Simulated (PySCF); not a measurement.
# What HCTH407 and PBE0 cost for C6H8FN

C6H8FN (SMILES [H]N=CC(F)=CC(=C)C) has 16 atoms, and is taken here as neutral and with spin multiplicity 1. An NMR calculation at the PBE0/pcSseg-1 level (176 basis functions) took 20 s in PySCF, on 1 thread of an Arm Neoverse V2. Every run below took under a minute.

Neighbour distances include: C–F 1.37 Å, C–N 1.26 Å, C–C 1.34 to 1.50 Å, N–H 1.02 Å. NMR calculations with field gradients and a triplet excitation, computed with PySCF 2.14.0 (with in-house routines). Settings: pcSseg-1 (176 functions); density fitting. Each one ran with 1 thread of an Arm Neoverse V2.
- HCTH407 (also fields on a grid): 34 s; mean C shielding 63.6 ppm, mean H shielding 26.19 ppm, HOMO–LUMO gap 3.13 eV
- PBE0: 20 s; mean C shielding 62.0 ppm, mean H shielding 26.14 ppm, HOMO–LUMO gap 4.92 eV

No ratio is drawn from the two times, since the runs differ in settings.

Each time is the wall time of a single run on a host shared with other jobs, which makes it rough. The results hold for the settings shown, and need not be converged.
